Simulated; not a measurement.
# C5H5F2NS at 3 levels of theory: results, times and hardware

C5H5F2NS (SMILES FC(F)Cc1ccns1) has 14 atoms, and is taken here as neutral and with spin multiplicity 1. A run at the CCSD(T)/def2-SVP level (155 basis functions) needed 56 s, on 4 threads of an Arm Neoverse V2. Every run below took under a minute.

Neighbour distances include: N–S 1.66 Å, C–S 1.73 Å, C–F 1.36 Å, C–N 1.32 Å. Single points, computed with an electronic-structure code. Each run used 4 threads of an Arm Neoverse V2.

| Method | Basis | Energy (hartree) | Correlation energy (hartree) | Wall time | Notes |
| --- | --- | --- | --- | --- | --- |
| MP2 | def2-TZVPP (360 functions) | −844.95560 | −1.67476 | 12 s | 13 frozen orbitals |
| CCSD(T) | def2-SVP (155 functions) | −844.02651 | −1.41851 | 56 s | 13 frozen orbitals |

No ratio is drawn from the two times, since the runs differ in settings.

Another geometry was used too. Neighbour distances include: N–S 1.63 Å, C–S 1.73 Å, C–F 1.35 Å, C–N 1.31 Å. Single point, computed with an electronic-structure code. Settings: def2-SVP (155 functions); no search from other starts. r²SCAN-D4 took 2.1 s on 4 threads of an Arm Neoverse V2. Result: energy −845.44562 hartree.

The CCSD(T)/def2-SVP run was launched with `dft run input.yaml --threads 4 --pin off --max-ram 7830MiB --events-out events.jsonl --progress --plain --runs-dir runs`.

Times are wall-clock times, each measured once on a shared host, where other jobs can slow it. The program was a development build of December 2026, and later builds may differ in speed. Unless noted, its times include a search for a lower state from other starts. The results hold for the settings shown, and need not be converged.
